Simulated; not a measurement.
# AlBHS at 2 levels of theory: results, times and hardware

AlBHS has 4 atoms, and is taken here with a charge of −1 and with spin multiplicity 3, which need not be its ground state. A run at the CCSD(T)/def2-TZVPPD level (153 basis functions) finished in 79 s, on 1 thread of an Arm Neoverse V1. Every run below took under five minutes.

Neighbour distances: B–S 1.68 Å, Al–B 2.05 Å, Al–H 1.62 Å. Single points, computed with an electronic-structure code. Settings: unrestricted. Each run used 1 thread of an Arm Neoverse V1.
- PBE0 (def2-TZVPD, 135 functions; also forces): 7.5 s; energy −665.82153 hartree
- CCSD(T) (def2-TZVPPD, 153 functions; 11 frozen orbitals): 79 s; energy −665.12808 hartree, correlation energy −0.37628 hartree

No cost ratio is given, since the runs differ in settings. The highest filled level lies above zero in at least one run, where the extra charge is then held only by the finite basis.

The CCSD(T)/def2-TZVPPD run was launched with `dft run input.yaml --threads 1 --pin off --max-ram 2610MiB --events-out events.jsonl --progress --plain --runs-dir runs`.

Times are wall-clock times, each measured once on a host shared with other jobs, which makes it rough. The program was a development build of December 2026, and later builds may differ in speed. Unless noted, its times include a search for a lower state from other starts. The results hold for the settings shown, and need not be converged.
